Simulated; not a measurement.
# Timings for Na4: PBE, CCSD(T) and more

Na4 has 4 atoms, and is taken here as neutral and with spin multiplicity 3, which need not be its ground state. A run at the CCSD(T)/def2-TZVPP level (128 basis functions) needed 97 s, on 4 threads of an Arm Neoverse V1, building on an earlier run. Every run below took under five minutes.

Neighbour distances: Na–Na 3.43 Å. Single points, run with an electronic-structure code. Settings: unrestricted; no search from other starts. Each one ran with 4 threads of an Arm Neoverse V1.

| Method | Basis | Energy (hartree) | Correlation energy (hartree) | Wall time | Notes |
| --- | --- | --- | --- | --- | --- |
| BLYP | def2-TZVP (128 functions) | −649.16193 | – | 2.8 s | started from an earlier run |
| PBE | def2-TZVP (128 functions) | −648.70431 | – | 2.4 s | started from an earlier run |
| r²SCAN | def2-TZVP (128 functions) | −649.03607 | – | 5.5 s | started from an earlier run |
| HF | STO-3G (36 functions) | −638.70026 | – | 0.15 s |  |
| BHLYP | def2-TZVP (128 functions) | −649.11849 | – | 3.4 s | started from an earlier run |
| CAM-B3LYP | def2-TZVP (128 functions) | −649.11353 | – | 3.9 s | started from an earlier run |
| r²SCANh | def2-TZVP (128 functions) | −649.02485 | – | 6.0 s | started from an earlier run |
| MP2 | def2-TZVP (128 functions) | −648.10066 | −0.68570 | 2.5 s | 4 frozen orbitals; started from an earlier run |
| RPA@PBE | def2-TZVP (128 functions) | −648.46790 | −1.07404 | 3.5 s | 4 frozen orbitals; started from an earlier run |
| CCSD(T) | def2-TZVPP (128 functions) | −648.14831 | −0.73335 | 97 s | 4 frozen orbitals; started from an earlier run |

No ratio to PBE/def2-TZVP is drawn for the higher levels, because of different settings or a start from an earlier run. ⟨S²⟩ of the unrestricted determinant reaches 2.88, against 2.00 for a pure spin state.

The CCSD(T)/def2-TZVPP run was launched with `dft run in.yaml --threads 4 --pin off --events-out ev --progress --plain --max-ram 3916MiB`.

Each time is the wall time of a single run on a shared host, where other jobs can slow it. The times of the program are those of a development build of December 2026. Results belong to these settings; their convergence is not shown here.
